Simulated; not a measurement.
# What HF and r²SCAN cost for CH4BInSi

CH4BInSi has 8 atoms, and is taken here as neutral and with spin multiplicity 1. A run at the r²SCAN-D4/def2-SVP level (92 basis functions) took 7.2 s, on 1 thread of an AMD EPYC (Zen 3).

Neighbour distances include: In–Si 2.89 Å, In–C 2.53 Å, B–Si 1.96 Å, B–C 1.48 Å. Single points, computed with an electronic-structure code. Each one ran with 1 thread of an AMD EPYC (Zen 3).

| Method | Basis | Energy (hartree) | Wall time | Notes |
| --- | --- | --- | --- | --- |
| r²SCAN-D4 | def2-SVP (92 functions) | −544.77005 | 7.2 s | no search from other starts; core potential |
| HF | STO-3G (50 functions) | −6032.45120 | 3.3 s |  |

No ratio is drawn from the two times, since the runs differ in settings.

The r²SCAN-D4/def2-SVP run was launched with `dft run input.yaml --threads 1 --pin off --max-ram 2610MiB --events-out events.jsonl --progress --plain --runs-dir runs`.

Each time is the wall time of a single run on a host shared with other jobs, which makes it rough. The times of the program are those of a development build of December 2026. Unless noted, its times include a search for a lower state from other starts. Results belong to these settings; their convergence is not shown here.
